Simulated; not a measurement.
# How long does PBE0 take for Ti2P2?

Ti2P2 has 4 atoms, and is taken here with a charge of −1 and with spin multiplicity 2. A run at the PBE0-D4/def2-TZVPD level (182 basis functions) needed 22 s, on 4 threads of an Arm Neoverse V2.

Neighbour distances: Ti–Ti 2.44 Å, Ti–P 2.27 Å. Single points, computed with an electronic-structure code. Settings: def2-TZVPD (182 functions); unrestricted; no search from other starts. Each one ran with 4 threads of an Arm Neoverse V2.

| Method | Energy (hartree) | Wall time | Notes |
| --- | --- | --- | --- |
| PBE-D4 | −2380.97422 | 11 s | started from an earlier run |
| r²SCAN-D4 | −2381.58463 | 28 s | started from an earlier run |
| PBE0-D4 | −2381.01264 | 22 s |  |

No ratio to PBE-D4 is drawn for r²SCAN-D4 or PBE0-D4, because of different settings or a start from an earlier run. The highest filled level lies above zero in at least one run, where the extra charge is then held only by the finite basis. ⟨S²⟩ of the unrestricted determinant reaches 1.48, against 0.75 for a pure spin state.

The PBE0-D4 run was launched with `dft run in.yaml --threads 4 --pin off --events-out ev --progress --plain --max-ram 4787MiB`.

Each time is the wall time of a single run on a shared host, where other jobs can slow it. The times of the program are those of a development build of December 2026. The results hold for the settings shown, and need not be converged.
